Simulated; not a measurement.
# Be2Se: results and run times by method

Be2Se has 3 atoms, and is taken here as neutral and with spin multiplicity 1. A run at the CCSD(T)/def2-TZVPP level (86 basis functions) took 1.4 s, on 4 threads of an Intel Xeon Platinum 8259CL (Cascade Lake), building on an earlier run.

Neighbour distances: Be–Se 2.06 Å, Be–Be 1.94 Å. Single points, run with an electronic-structure code. Hardware for each run: 4 threads of an Intel Xeon Platinum 8259CL (Cascade Lake).

| Method | Basis | Energy (hartree) | Correlation energy (hartree) | HOMO–LUMO gap (eV) | Dipole (D) | Wall time | Notes |
| --- | --- | --- | --- | --- | --- | --- | --- |
| LDA | def2-TZVP (86 functions) | −2427.18429 | – | 1.57 | – | 0.35 s | no search from other starts; started from an earlier run |
| PBE-D4 | def2-TZVP (86 functions) | −2430.59402 | – | 1.58 | – | 0.45 s | no search from other starts; started from an earlier run |
| r²SCAN-D4 | def2-TZVP (86 functions) | −2430.98167 | – | 1.83 | 0.32 | 1.1 s | no search from other starts; started from an earlier run; also forces |
| HF | def2-TZVP (86 functions) | −2429.08398 | – | 7.32 | – | 0.30 s | no search from other starts; started from an earlier run |
| B3LYP-D4 | 6-31G (45 functions) | −2430.68607 | – | 2.76 | – | 0.45 s | no search from other starts |
| CAM-B3LYP-D4 | def2-TZVP (86 functions) | −2431.10012 | – | 5.10 | – | 0.70 s | no search from other starts; started from an earlier run |
| PBE0-D4 | def2-TZVP (86 functions) | −2430.67810 | – | 3.06 | – | 0.70 s | started from an earlier run |
| B2PLYP | def2-TZVP (86 functions) | −2430.61185 | – | – | – | 1.0 s | 9 frozen orbitals; no search from other starts; started from an earlier run |
| MP2 | def2-TZVP (86 functions) | −2429.48037 | −0.39637 | – | – | 0.60 s | 9 frozen orbitals; no search from other starts; started from an earlier run |
| RPA@PBE | def2-TZVP (86 functions) | −2429.71456 | −0.65794 | – | – | 1.1 s | 9 frozen orbitals; no search from other starts; started from an earlier run |
| CCSD(T) | def2-TZVPP (86 functions) | −2429.51921 | −0.43521 | – | – | 1.4 s | 9 frozen orbitals; no search from other starts; started from an earlier run |

No ratio to PBE-D4/def2-TZVP is drawn for the higher levels, because of different settings or a start from an earlier run.

The CCSD(T)/def2-TZVPP run was launched with `dft run in.yaml --threads 4 --pin off --events-out ev --progress --plain --max-ram 3916MiB`.

Each time is the wall time of a single run on a host shared with other jobs, which makes it rough. The program was a development build of December 2026, and later builds may differ in speed. Unless noted, its times include a search for a lower state from other starts. The results hold for the settings shown, and need not be converged.
